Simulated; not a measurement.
# How long does CCSD(T) take for CH5BN?

CH5BN has 8 atoms, and is taken here with a charge of −1 and with spin multiplicity 1. A run at the CCSD(T)/def2-TZVP level (123 basis functions) needed 16 s, on 1 thread of an Arm Neoverse V2. Every run below took under a minute.

Neighbour distances: C–N 1.42 Å, B–N 1.36 Å, C–H 1.12 to 1.13 Å, B–H 1.25 to 1.26 Å. Single points, run with an electronic-structure code. Settings: def2-TZVP (123 functions). Each run used 1 thread of an Arm Neoverse V2.

| Method | Energy (hartree) | Correlation energy (hartree) | Wall time | Notes |
| --- | --- | --- | --- | --- |
| PBE | −120.59843 | – | 2.0 s |  |
| SVWN5 | −119.64406 | – | 1.2 s |  |
| r²SCAN | −120.68899 | – | 4.2 s |  |
| HF | −119.92979 | – | 0.80 s |  |
| B3LYP | −120.78189 | – | 2.4 s |  |
| PBE0-D4 | −120.61500 | – | 2.4 s |  |
| ωB97M-V | −120.70084 | – | 8.7 s |  |
| B2PLYP | −120.65163 | – | 3.9 s | 3 frozen orbitals |
| MP2 | −120.43304 | −0.50325 | 1.4 s | 3 frozen orbitals |
| RPA@PBE | −120.73892 | −0.84007 | 4.5 s | 3 frozen orbitals |
| CCSD(T) | −120.48529 | −0.55549 | 16 s | 3 frozen orbitals |

With matching settings and hardware, B2PLYP took about 2.0 times as long as PBE, MP2 about 0.70 times and RPA@PBE about 2.3 times. A ratio under one can come from fewer iterations or a quieter host. No ratio to PBE is drawn for CCSD(T), since the runs differ in settings. MP2 gives 91 % of the correlation energy of CCSD(T).

The CCSD(T) run was launched with `dft run in.yaml --threads 1 --pin off --max-ram 3480MiB --events-out events.jsonl --progress --plain --runs-dir runs`.

Each time is the wall time of a single run on a shared host, where other jobs can slow it. The times of the program are those of a development build of December 2026. Unless noted, its times include a search for a lower state from other starts. Results belong to these settings; their convergence is not shown here.
